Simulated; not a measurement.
# Timings for Si2H3OF: LDA, RPA@PBE and more

Si2H3OF has 7 atoms, and is taken here as neutral and with spin multiplicity 1. A run at the RPA@PBE/def2-TZVPP level (188 basis functions) finished in 11 s, on 2 threads of an Arm Neoverse V2. Every run below took under a minute.

Neighbour distances: Si–F 1.61 Å, Si–O 1.61 to 1.65 Å, Si–H 1.49 to 1.50 Å. Single points, run with an electronic-structure code. Each run used 2 threads of an Arm Neoverse V2.

| Method | Basis | Energy (hartree) | Correlation energy (hartree) | HOMO–LUMO gap (eV) | Dipole (D) | Wall time | Notes |
| --- | --- | --- | --- | --- | --- | --- | --- |
| LDA | def2-TZVPP (188 functions) | −752.49148 | – | 0.82 | – | 2.1 s |  |
| BLYP-D4 | def2-TZVPP (188 functions) | −755.98956 | – | 0.81 | – | 3.6 s |  |
| B97M-V | def2-TZVPP (188 functions) | −755.77962 | – | 0.86 | – | 9.5 s |  |
| r²SCAN-D4 | def2-TZVPP (188 functions) | −755.85655 | – | 0.89 | 1.80 | 4.8 s | also forces |
| HSE06-D4 | def2-TZVPP (188 functions) | −755.53765 | – | 1.18 | – | 3.4 s |  |
| LC-ωPBE | def2-TZVPP (188 functions) | −755.65571 | – | 4.95 | – | 2.6 s |  |
| PBE0-D4 | def2-TZVPP (188 functions) | −755.55670 | – | 1.87 | – | 2.6 s |  |
| PBE-QIDH | def2-TZVPP (188 functions) | −755.35567 | – | – | – | 4.6 s | 12 frozen orbitals |
| MP2 | def2-QZVPP (344 functions) | −754.84825 | −0.82001 | – | – | 32 s | 12 frozen orbitals |
| RPA@PBE | def2-TZVPP (188 functions) | −755.14992 | −1.20786 | – | – | 11 s | 12 frozen orbitals |

With matching settings and hardware, PBE0-D4/def2-TZVPP took about 1.3 times as long as LDA/def2-TZVPP, PBE-QIDH/def2-TZVPP about 2.2 times and RPA@PBE/def2-TZVPP about 5.0 times. No ratio to LDA/def2-TZVPP is drawn for r²SCAN-D4/def2-TZVPP or MP2/def2-QZVPP, since the runs differ in settings.

The RPA@PBE/def2-TZVPP run was launched with `dft run in.yaml --threads 2 --pin off --events-out ev --progress --plain --max-ram 4352MiB`.

Each time is the wall time of a single run on a shared host, where other jobs can slow it. The times of the program are those of a development build of December 2026. Unless noted, its times include a search for a lower state from other starts. Results belong to these settings; their convergence is not shown here.
